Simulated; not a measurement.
Timings for Ag5Cu3I8: PBEsol and HSE06

The system is a periodic cell of composition Ag5Cu3I8. A run at the HSE06 level (64 atoms, 1×1×1 k mesh) took 62 s, on one NVIDIA GB200 GPU and 8 threads of an Arm Neoverse V2. Every run below took under five minutes.

Cell: 64 atoms, space group P1, edges of 12.502 Å, angles of 90°, 30.53 Å³ per atom. Single point with forces, populations and analysis of states, computed with an electronic-structure code. Settings: plane waves to 420 eV with PAW; a 1×1×1 k mesh; no spin polarisation. HSE06 took 62 s on one NVIDIA GB200 GPU and 8 threads of an Arm Neoverse V2. Result: gap 2.46 eV, largest force 0.090 eV/Å.

Starting cell: 64 atoms, space group P1, edges of 12.514 Å, angles of 90°, 30.62 Å³ per atom. Relaxation of the atoms and part of the cell, computed with an electronic-structure code. Further output: populations. Settings: plane waves to 420 eV with PAW; a 1×1×1 shifted k mesh; no spin polarisation; symmetry off. PBEsol took 10 s on one NVIDIA GB200 GPU and 8 threads of an Arm Neoverse V2. Result: relaxed volume 30.53 Å³/atom, gap 1.81 eV.

The HSE06 run was launched with:
    dft run in.yaml --threads 8 --pin off --max-ram 118750MiB --runs-dir r --events-out ev --progress --plain --backend cuda --devices 0, --max-vram 170GiB

Each time is the wall time of a single run on a host shared with other jobs, which makes it rough. Other jobs may have used the GPU too. The times of the program are those of a development build of December 2026. Gaps are read on the k mesh, which can miss the band edges. The results hold for the settings shown, and need not be converged.
